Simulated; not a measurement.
# C5H3N3O at 2 levels of theory: results, times and hardware

C5H3N3O (SMILES N#Cn1nccc1C=O) has 12 atoms, and is taken here as neutral and with spin multiplicity 1. A run at the r²SCAN-D4/def2-SVP level (141 basis functions) needed 5.4 s, on 2 threads of an Intel Xeon at 2.5 GHz (Skylake/Cascade Lake).

Neighbour distances include: C–O 1.20 Å, N–N 1.34 Å, C–N 1.14 to 1.38 Å, C–C 1.38 to 1.46 Å. Single points, run with an electronic-structure code. Hardware for each run: 2 threads of an Intel Xeon at 2.5 GHz (Skylake/Cascade Lake).
- r²SCAN-D4 (def2-SVP, 141 functions; no search from other starts): 5.4 s; energy −431.18372 hartree, HOMO–LUMO gap 3.31 eV
- HF (STO-3G, 48 functions): 1.0 s; energy −423.72443 hartree

No cost ratio is given, since the runs differ in settings.

The r²SCAN-D4/def2-SVP run was launched with `dft run input.yaml --threads 2 --pin off --max-ram 5220MiB --events-out events.jsonl --progress --plain --runs-dir runs`.

Each time is the wall time of a single run on a host shared with other jobs, which makes it rough. The times of the program are those of a development build of December 2026. Unless noted, its times include a search for a lower state from other starts. The results hold for the settings shown, and need not be converged.
